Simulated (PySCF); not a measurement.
Timings for C2H10OSSi2: ωB97X-D and PBE0

C2H10OSSi2 (SMILES COC[SiH2]S[SiH3]) has 16 atoms, and is taken here as neutral and with spin multiplicity 1. An NMR calculation at the PBE0/pcSseg-1 level (173 basis functions) finished in 42 s in PySCF, on 1 thread of an Arm Neoverse N1.

Neighbour distances include: Si–S 2.14 to 2.16 Å, Si–C 1.89 Å, C–O 1.40 Å, Si–H 1.49 Å. NMR calculations, run with PySCF 2.14.0 (with in-house routines). Settings: pcSseg-1 (173 functions); density fitting. Each one ran with 1 thread of an Arm Neoverse N1.

Method   Mean C shielding (ppm)  Mean H shielding (ppm)  HOMO–LUMO gap (eV)  Wall time  Notes
PBE0     120.7                   27.28                   7.41                42 s       continuum solvent, chloroform
ωB97X-D  120.9                   27.51                   10.89               54 s

No cost ratio is given, since the runs differ in settings.

Times are wall-clock times, each measured once on a shared host, where other jobs can slow it. Results belong to these settings; their convergence is not shown here.
